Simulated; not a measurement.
# CHClSi2 at 5 levels of theory: results, times and hardware

CHClSi2 has 5 atoms, and is taken here as neutral and with spin multiplicity 1. A run at the B3LYP-D4/def2-TZVPP level (171 basis functions) finished in 6.5 s, on 2 threads of an Arm Neoverse V1.

Neighbour distances: Si–Cl 1.98 Å, Si–C 1.67 Å, C–H 1.08 Å. No bond of normal length joins SiCl and CHSi, which come within 2.53 Å. Single points, run with an electronic-structure code. Settings: def2-TZVPP (171 functions). Each one ran with 2 threads of an Arm Neoverse V1.

| Method | Energy (hartree) | HOMO–LUMO gap (eV) | Wall time |
| --- | --- | --- | --- |
| PBE-D4 | −1077.23297 | – | 5.5 s |
| r²SCAN-D4 | −1077.63704 | – | 10 s |
| B3LYP-D4 | −1077.81144 | – | 6.5 s |
| PBE0-D4 | −1077.29850 | 1.72 | 4.1 s |
| ωB97M-V | −1077.65916 | – | 12 s |

At the same numerical settings on the same kind of machine, r²SCAN-D4 took about 1.8 times as long as PBE-D4, and ωB97M-V about 2.1 times.

The B3LYP-D4 run was launched with `dft run in.yaml --threads 2 --pin off --events-out ev --progress --plain --max-ram 4352MiB`.

Each time is the wall time of a single run on a shared host, where other jobs can slow it. The times of the program are those of a development build of December 2026. Unless noted, its times include a search for a lower state from other starts. The results hold for the settings shown, and need not be converged.
